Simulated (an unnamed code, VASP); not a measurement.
# Ag2TlBr3: results and run times by method

The system is a crystal of composition Ag2TlBr3. A relaxation of cell and atoms at the r²SCAN+rVV10 level (6 atoms, 6×6×6 k mesh) finished in 54 min in VASP, with 1 MPI rank on an Intel Xeon.

Starting cell: 6 atoms, space group P6/mmm, edges of 7.184, 7.184 and 3.755 Å, angles of 90°, 90° and 120°, 27.98 Å³ per atom. Relaxation of cell and atoms, computed with VASP 6.6.1. Settings: plane waves to 550 eV with PAW (Ag, Br, Tl_d); a 6×6×6 k mesh; no spin polarisation. r²SCAN+rVV10 took 54 min with 1 MPI rank on an Intel Xeon. Result: relaxed volume 28.84 Å³/atom, no gap.

The time of r²SCAN+rVV10 includes a first relaxation with PBE, which took 7.8 min.

Starting cell: 6 atoms, space group P6/mmm, edges of 7.211, 7.211 and 3.979 Å, angles of 90°, 90° and 120°, 29.87 Å³ per atom. Relaxation of cell and atoms, computed with the unnamed code. Further output: fields on a grid. Settings: plane waves to 420 eV with PAW; a 6×6×6 k mesh; no spin polarisation; PBEsol. Result: relaxed volume 27.98 Å³/atom, no gap.

Each step of the r²SCAN+rVV10 run was launched with `mpirun -np 1 vasp_std > vasp.out`.

Times are wall-clock times, each measured once on a shared host, where other jobs can slow it. The results hold for the settings shown, and need not be converged.
